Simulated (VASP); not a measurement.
# The cost of calculations on Zr2ZnAs2

The system is a crystal of composition Zr2ZnAs2. A run at the r²SCAN level (5 atoms, 6×6×6 k mesh) took 4.3 min in VASP, with 1 MPI rank on an Intel Xeon Platinum 8488C (Sapphire Rapids). Every run below took under five minutes.

Cell: 5 atoms, space group P-3m1, edges of 4.743, 4.743 and 5.417 Å, angles of 90°, 90° and 120°, 21.11 Å³ per atom. Single points with forces and stress, run with VASP 6.6.1. Settings: a 6×6×6 k mesh; no spin polarisation.
- PBE (plane waves to 500 eV with PAW (As, Zn, Zr_sv)): 82 s with 1 MPI rank on an Intel Xeon; no gap, pressure 0.2 GPa, largest force 0.003 eV/Å
- r²SCAN (plane waves to 520 eV with PAW (As, Zn, Zr_sv)): 4.3 min with 1 MPI rank on an Intel Xeon Platinum 8488C (Sapphire Rapids); no gap, pressure −1.0 GPa, largest force 0.024 eV/Å

No cost ratio is given, since the runs differ in hardware and settings. The time of r²SCAN includes a first step with PBE, which took 63 s. A busy host probably lengthened the run of r²SCAN.

Each step of the r²SCAN run was launched with `mpirun -np 1 vasp_std > vasp.out`.

Each time is the wall time of a single run on a shared host, where other jobs can slow it. The results hold for the settings shown, and need not be converged.
